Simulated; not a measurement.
# MgGeSiH4 at 3 levels of theory: results, times and hardware

MgGeSiH4 has 7 atoms, and is taken here as neutral and with spin multiplicity 1. A run at the CCSD(T)/def2-TZVP level (141 basis functions) needed 44 s, on 1 thread of an Arm Neoverse V2. Every run below took under a minute.

Neighbour distances include: Ge–Si 2.42 Å, Mg–Ge 3.26 Å, Mg–Si 2.44 Å, Ge–H 1.58 to 1.59 Å. Single points, computed with an electronic-structure code. Hardware for each run: 1 thread of an Arm Neoverse V2.
- r²SCAN-D4 (def2-SVP, 88 functions; no search from other starts): 2.7 s; energy −2568.41007 hartree
- HF (STO-3G, 40 functions): 0.20 s; energy −2536.65283 hartree

No cost ratio is given, since the runs differ in settings.

Another geometry was used too. Neighbour distances include: Ge–Si 2.50 Å, Mg–Ge 2.54 Å, Mg–Si 2.54 Å, Ge–H 1.55 to 1.56 Å. Single point, computed with an electronic-structure code. Settings: def2-TZVP (141 functions). CCSD(T) (15 frozen orbitals) took 44 s on 1 thread of an Arm Neoverse V2. Result: energy −2566.80661 hartree, correlation energy −0.63122 hartree.

The CCSD(T)/def2-TZVP run was launched with `dft run input.yaml --threads 1 --pin off --max-ram 2610MiB --events-out events.jsonl --progress --plain --runs-dir runs`.

Times are wall-clock times, each measured once on a shared host, where other jobs can slow it. The program was a development build of December 2026, and later builds may differ in speed. Unless noted, its times include a search for a lower state from other starts. The results hold for the settings shown, and need not be converged.
